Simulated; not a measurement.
# Timings for CHAlGa: PBE, CCSDT(Q) and more

CHAlGa has 4 atoms, and is taken here as neutral and with spin multiplicity 6, which need not be its ground state. A run at the CCSDT(Q)/cc-pVDZ level (64 basis functions) needed 73 s, on 1 thread of an Arm Neoverse V1.

Neighbour distances: Ga–Al 2.65 Å, Al–C 1.94 Å, Ga–H 1.89 Å, Al–H 1.87 Å. Single points, run with an electronic-structure code.

| Method | Basis | Energy (hartree) | Correlation energy (hartree) | Dipole (D) | Wall time | Hardware | Notes |
| --- | --- | --- | --- | --- | --- | --- | --- |
| BLYP | cc-pVDZ (64 functions) | −2205.73201 | – | – | 9.0 s | 1 thread, Arm Neoverse V1 | unrestricted |
| PBE | cc-pVDZ (64 functions) | −2205.19590 | – | – | 8.5 s | 1 thread, Arm Neoverse V1 | unrestricted |
| B97M-V | cc-pVDZ (64 functions) | −2205.24666 | – | – | 40 s | 1 thread, Arm Neoverse V1 | unrestricted |
| r²SCAN | cc-pVDZ (64 functions) | −2205.62192 | – | 0.60 | 16 s | 1 thread, Arm Neoverse V1 | unrestricted; also forces |
| HF | cc-pVDZ (64 functions) | −2203.38392 | – | – | 4.1 s | 1 thread, Arm Neoverse V1 | unrestricted |
| B3LYP | cc-pVDZ (64 functions) | −2205.74035 | – | – | 5.5 s | 1 thread, Arm Neoverse V1 | unrestricted |
| PBE0 | cc-pVDZ (64 functions) | −2205.26125 | – | 0.70 | 6.0 s | 1 thread, Arm Neoverse V1 | unrestricted; also forces |
| ωB97M-V | cc-pVDZ (64 functions) | −2205.52740 | – | 0.72 | 27 s | 1 thread, Arm Neoverse V1 | unrestricted; also forces |
| B2PLYP | cc-pVDZ (64 functions) | −2205.08918 | – | – | 7.5 s | 1 thread, Arm Neoverse V1 | 20 frozen orbitals; unrestricted |
| RPA@PBE | cc-pVDZ (64 functions) | −2203.68039 | −0.34624 | – | 12 s | 1 thread, Arm Neoverse V1 | 20 frozen orbitals; unrestricted |
| SC-NEVPT2(11,11) | cc-pVDZ (64 functions) | −2203.53428 | – | – | 24 s | 1 thread, Arm Neoverse V1 | frozen core; restricted open-shell |
| CCSD(T) | cc-pVDZ (64 functions) | −2203.57871 | −0.19479 | – | 22 s | 1 thread, Arm Neoverse V1 | 20 frozen orbitals; unrestricted; also forces |
| CCSD(T) | cc-pVTZ (121 functions) | −2203.70301 | −0.22929 | – | 16 s | 1 × NVIDIA H100 + 2 threads, AMD EPYC 7R13 (Zen 3) | 20 frozen orbitals; unrestricted; also forces |
| CCSDT | 6-31G (53 functions) | −2203.15726 | −0.11907 | – | 2.0 min | 1 thread, Arm Neoverse V1 | 20 frozen orbitals; unrestricted; also forces |
| CCSDT(Q) | cc-pVDZ (64 functions) | −2203.58120 | −0.19728 | – | 73 s | 1 thread, Arm Neoverse V1 | 20 frozen orbitals; unrestricted |

No ratio to PBE/cc-pVDZ is drawn for the higher levels, because of different hardware or settings or searches for a lower state. CCSDT(Q)/cc-pVDZ lies 2.49 millihartree below CCSD(T)/cc-pVDZ.

The CCSDT(Q)/cc-pVDZ run was launched with `dft run in.yaml --threads 1 --pin off --events-out ev --progress --plain --max-ram 2393MiB`.

Each time is the wall time of a single run on a shared host, where other jobs can slow it. Other jobs may have used the GPU too. The times of the program are those of a development build of December 2026. Unless noted, its times include a search for a lower state from other starts. The results hold for the settings shown, and need not be converged.
